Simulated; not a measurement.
# What PBE0 and CCSD(T) cost for CH3Cl3Hf

CH3Cl3Hf (SMILES [CH3][Hf]([Cl])([Cl])[Cl]) has 8 atoms, and is taken here as neutral and with spin multiplicity 3, which need not be its ground state. A run at the CCSD(T)/def2-SVP level (115 basis functions) took 80 s, on 2 threads of an Arm Neoverse V2. Every run below took under five minutes.

Neighbour distances: Hf–Cl 2.33 to 2.36 Å, Hf–C 3.01 Å, C–H 1.09 Å. Single points, run with an electronic-structure code. Settings: unrestricted; core potential. Each one ran with 2 threads of an Arm Neoverse V2.

| Method | Basis | Energy (hartree) | Correlation energy (hartree) | Wall time | Notes |
| --- | --- | --- | --- | --- | --- |
| MP2 | def2-TZVPP (255 functions) | −1466.85186 | −1.01363 | 27 s | 16 frozen orbitals |
| CCSD(T) | def2-SVP (115 functions) | −1466.09778 | −0.78904 | 80 s | 16 frozen orbitals |

No cost ratio is given, since the runs differ in settings.

Another geometry was used too. Neighbour distances: Hf–Cl 2.34 Å, Hf–C 2.17 Å, C–H 1.10 Å. Single point, run with an electronic-structure code. Settings: def2-TZVPD (245 functions); unrestricted; core potential. PBE0 took 4.4 min on 2 threads of an Arm Neoverse V2. Result: energy −1468.15060 hartree.

The CCSD(T)/def2-SVP run was launched with `dft run input.yaml --threads 2 --pin off --max-ram 5220MiB --events-out events.jsonl --progress --plain --runs-dir runs`.

Each time is the wall time of a single run on a host shared with other jobs, which makes it rough. The times of the program are those of a development build of December 2026. Unless noted, its times include a search for a lower state from other starts. Results belong to these settings; their convergence is not shown here.
